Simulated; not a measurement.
# Timings for C2H8BClSi: BLYP, CCSD(T) and more

C2H8BClSi (SMILES BC(C)([SiH3])Cl) has 13 atoms, and is taken here as neutral and with spin multiplicity 1. A run at the CCSD(T)/def2-TZVPP level (289 basis functions) finished in 4.5 min, on 4 threads of an Arm Neoverse V1. Every run below took under five minutes.

Neighbour distances include: C–Cl 1.81 Å, Si–C 1.93 Å, C–C 1.52 Å, B–C 1.53 Å. Single points, run with an electronic-structure code. Each run used 4 threads of an Arm Neoverse V1.

| Method | Basis | Energy (hartree) | Correlation energy (hartree) | HOMO–LUMO gap (eV) | Dipole (D) | Wall time | Notes |
| --- | --- | --- | --- | --- | --- | --- | --- |
| BLYP-D4 | def2-TZVPP (289 functions) | −855.54841 | – | 3.83 | – | 3.0 s |  |
| revPBE-D4 | def2-TZVPP (289 functions) | −855.45447 | – | 3.87 | – | 3.0 s |  |
| B97M-V | def2-TZVPP (289 functions) | −855.42117 | – | 4.41 | – | 13 s |  |
| r²SCAN-D4 | def2-TZVPP (289 functions) | −855.47634 | – | 4.36 | 1.69 | 7.0 s | also forces |
| HSE06-D4 | def2-TZVPP (289 functions) | −855.17545 | – | 5.22 | – | 5.0 s |  |
| PBE0-D4 | def2-TZVPP (289 functions) | −855.19787 | – | 6.00 | – | 4.7 s |  |
| r²SCANh-D4 | def2-TZVPP (289 functions) | −855.47107 | – | 5.15 | – | 8.0 s |  |
| B2PLYP | def2-TZVPP (289 functions) | −855.24195 | – | – | – | 8.5 s | 13 frozen orbitals |
| MP2 | def2-QZVPP (551 functions) | −854.40059 | −0.82952 | – | – | 34 s | 13 frozen orbitals |
| RPA@PBE | def2-TZVPP (289 functions) | −854.84389 | −1.35985 | – | – | 7.5 s | 13 frozen orbitals |
| CCSD(T) | def2-TZVPP (289 functions) | −854.41824 | −0.87386 | – | – | 4.5 min | 13 frozen orbitals |

On like hardware and at like settings, B2PLYP/def2-TZVPP took about 2.9 times as long as BLYP-D4/def2-TZVPP, RPA@PBE/def2-TZVPP about 2.5 times and CCSD(T)/def2-TZVPP about 91 times. No ratio to BLYP-D4/def2-TZVPP is drawn for r²SCAN-D4/def2-TZVPP or MP2/def2-QZVPP, since the runs differ in settings.

The CCSD(T)/def2-TZVPP run was launched with `dft run in.yaml --threads 4 --pin off --events-out ev --progress --plain --max-ram 10444MiB`.

Each time is the wall time of a single run on a host shared with other jobs, which makes it rough. The times of the program are those of a development build of December 2026. Unless noted, its times include a search for a lower state from other starts. Results belong to these settings; their convergence is not shown here.
